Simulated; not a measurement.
# Be2H at 13 levels of theory: results, times and hardware

Be2H has 3 atoms, and is taken here with a charge of +1 and with spin multiplicity 3, which need not be its ground state. A run at the full CI/aug-cc-pVDZ level (55 basis functions) took 4.3 s, on 1 thread of an Arm Neoverse V1. Every run below took under a minute.

Neighbour distances: Be–Be 2.15 Å, Be–H 1.35 Å. Single points, computed with an electronic-structure code.

| Method | Basis | Energy (hartree) | Correlation energy (hartree) | Wall time | Hardware | Notes |
| --- | --- | --- | --- | --- | --- | --- |
| LDA | aug-cc-pVDZ (55 functions) | −29.15634 | – | 1.3 s | 1 thread, Arm Neoverse V1 | unrestricted |
| PBE | aug-cc-pVDZ (55 functions) | −29.53563 | – | 3.0 s | 1 thread, Arm Neoverse V1 | unrestricted |
| r²SCAN | aug-cc-pVDZ (55 functions) | −29.58812 | – | 7.0 s | 1 thread, Arm Neoverse V1 | unrestricted; also forces |
| HF | aug-cc-pVDZ (55 functions) | −29.44150 | – | 0.27 s | 1 thread, Arm Neoverse V1 | unrestricted |
| B3LYP | aug-cc-pVDZ (55 functions) | −29.62090 | – | 1.3 s | 1 thread, Arm Neoverse V1 | unrestricted |
| BHLYP | aug-cc-pVDZ (55 functions) | −29.60235 | – | 2.0 s | 1 thread, Arm Neoverse V1 | unrestricted |
| ωB97M-V | aug-cc-pVDZ (55 functions) | −29.57072 | – | 10 s | 1 thread, Arm Neoverse V1 | unrestricted; also forces |
| B2PLYP | aug-cc-pVDZ (55 functions) | −29.56656 | – | 1.5 s | 1 thread, Arm Neoverse V1 | 2 frozen orbitals; unrestricted |
| MP2 | def2-SVP (23 functions) | −29.42972 | −0.02534 | 0.30 s | 1 thread, Arm Neoverse V1 | no frozen orbitals; unrestricted; also forces |
| RPA@PBE | aug-cc-pVDZ (55 functions) | −29.55655 | −0.12915 | 6.5 s | 1 thread, Arm Neoverse V1 | 2 frozen orbitals; unrestricted |
| CCSD(T) | aug-cc-pVDZ (55 functions) | −29.48512 | −0.04362 | 3.7 s | 1 thread, Arm Neoverse V1 | 2 frozen orbitals; unrestricted; also forces |
| CCSD(T) | def2-QZVPP (102 functions) | −29.49478 | −0.04830 | 1.3 s | 4 threads, Arm Neoverse V2 | 2 frozen orbitals; unrestricted |
| CCSDT(Q) | aug-cc-pVDZ (55 functions) | −29.48543 | −0.04393 | 14 s | 1 thread, Arm Neoverse V1 | 2 frozen orbitals; unrestricted |
| full CI | aug-cc-pVDZ (55 functions) | −29.48542 | – | 4.3 s | 1 thread, Arm Neoverse V1 | 2 frozen orbitals; restricted open-shell |

No ratio to PBE/aug-cc-pVDZ is drawn for the higher levels, because of different hardware or settings or searches for a lower state. CCSDT(Q)/aug-cc-pVDZ lies 0.31 millihartree below CCSD(T)/aug-cc-pVDZ.

The full CI/aug-cc-pVDZ run was launched with `dft run in.yaml --threads 1 --pin off --events-out ev --progress --plain --max-ram 2393MiB`.

Each time is the wall time of a single run on a shared host, where other jobs can slow it. The program was a development build of December 2026, and later builds may differ in speed. Unless noted, its times include a search for a lower state from other starts. The results hold for the settings shown, and need not be converged.
